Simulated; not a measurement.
The cost of calculations on TaAgO3

The system is a periodic cell of composition TaAgO3. A run at the HSE06 level (10 atoms, 4×4×4 k mesh) needed 4.1 min, on 4 threads of an Intel Xeon Platinum 8259CL (Cascade Lake). Every run below took under five minutes.

Cell: 10 atoms, edges of 5.587 Å, angles of 59.2°, 12.11 Å³ per atom. Single points with forces, stress and bands on a path, computed with an electronic-structure code. Settings: no spin polarisation. Each one ran with 4 threads of an Intel Xeon Platinum 8259CL (Cascade Lake).

Method  Basis        k mesh  Gap (eV)  Pressure (GPa)  Largest force (eV/Å)  Wall time  Notes
PBE     PAW, 420 eV  6×6×6   1.99      5.8             0.087                 12 s       also fields on a grid
r²SCAN  PAW, 500 eV  6×6×6   2.33      0.0             0.002                 16 s
HSE06   PAW, 420 eV  4×4×4   3.46      −0.2            0.075                 4.1 min    also fields on a grid
PBE0    PAW, 420 eV  4×4×4   4.21      −0.3            0.072                 3.7 min    also fields on a grid

No ratio to PBE is drawn for r²SCAN, HSE06 or PBE0, since the runs differ in settings.

Starting cell: 10 atoms, edges of 5.647 Å, angles of 59.1°, 12.46 Å³ per atom. Relaxations of cell and atoms, run with an electronic-structure code. Further output: fields on a grid. Settings: a 6×6×6 k mesh; no spin polarisation. Hardware for each run: 4 threads of an Intel Xeon Platinum 8259CL (Cascade Lake).

Method  Basis        Relaxed volume (Å³/atom)  Gap (eV)  Wall time
PBEsol  PAW, 420 eV  11.95                     1.77      66 s
r²SCAN  PAW, 500 eV  12.11                     2.33      1.9 min

No cost ratio is given, since the runs differ in settings.

The HSE06 run was launched with:
    dft run input.yaml --threads 4 --pin off --max-ram 7372MiB --backend cpu --events-out ev --progress --plain --runs-dir out

Times are wall-clock times, each measured once on a host shared with other jobs, which makes it rough. The times of the program are those of a development build of December 2026. Gaps are read on the k mesh, which can miss the band edges. Results belong to these settings; their convergence is not shown here.
